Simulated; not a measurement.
# What PBE and r²SCAN cost for LaCdTl

The system is a crystal of composition LaCdTl. A relaxation of cell and atoms at the r²SCAN level (6 atoms, 9×9×4 k mesh) finished in 11 s, on 8 threads of an Intel Xeon 6975P-C (Granite Rapids). Every run below took under a minute.

Starting cell: 6 atoms, space group P6_3/mmc, edges of 5.015, 5.015 and 7.890 Å, angles of 90°, 90° and 120°, 28.64 Å³ per atom. Relaxations of cell and atoms, computed with an electronic-structure code. Settings: a 9×9×4 k mesh; no spin polarisation.
- PBE (plane waves to 420 eV with PAW): 13 s on 8 threads of an Arm Neoverse V2; relaxed volume 28.82 Å³/atom, no gap
- PBEsol (plane waves to 420 eV with PAW): 14 s on 8 threads of an Arm Neoverse V2; relaxed volume 27.06 Å³/atom, no gap
- r²SCAN (plane waves to 500 eV with PAW): 11 s on 8 threads of an Intel Xeon 6975P-C (Granite Rapids); relaxed volume 28.42 Å³/atom, no gap

No ratio to PBE is drawn for r²SCAN, since the runs differ in hardware and settings.

The r²SCAN run was launched with `dft run input.yaml --threads 8 --pin off --max-ram 14336MiB --backend cpu --events-out ev --progress --plain --runs-dir out`.

Times are wall-clock times, each measured once on a shared host, where other jobs can slow it. The times of the program are those of a development build of December 2026. Results belong to these settings; their convergence is not shown here.
